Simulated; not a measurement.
# Timings for TaB31P32: PBEsol and HSE06

The system is a supercell of composition TaB31P32. A run at the HSE06 level (64 atoms, 1×1×1 shifted k mesh) finished in 3.4 min, on 7 threads of an Arm Neoverse V2. Every run below took under five minutes.

Cell: 64 atoms, edges of 9.040 Å, angles of 90°, 11.54 Å³ per atom. Single point with forces, populations and analysis of states, run with an electronic-structure code. Settings: plane waves to 420 eV with PAW; a 1×1×1 shifted k mesh; spin-polarised; symmetry off. HSE06 took 3.4 min on 7 threads of an Arm Neoverse V2. Result: largest force 0.114 eV/Å.

At one k point in this cell, the results of HSE06 may be off.

Starting cell: 64 atoms, edges of 9.040 Å, angles of 90°, 11.54 Å³ per atom. Its atoms' positions may differ from those above. Relaxation of the atoms, computed with an electronic-structure code. Further output: populations. Settings: plane waves to 420 eV with PAW; a 1×1×1 shifted k mesh; no spin polarisation; symmetry off. PBEsol took 27 s on 7 threads of an Arm Neoverse V2. Result: no gap.

The HSE06 run was launched with `dft run in.yaml --threads 7 --pin off --max-ram 13300MiB --runs-dir r --events-out ev --progress --plain`.

Each time is the wall time of a single run on a shared host, where other jobs can slow it. The program was a development build of December 2026, and later builds may differ in speed. With spin, its times can include a search for a lower state. The 1×1×1 mesh is coarse, and a denser one would cost more. Results belong to these settings; their convergence is not shown here.
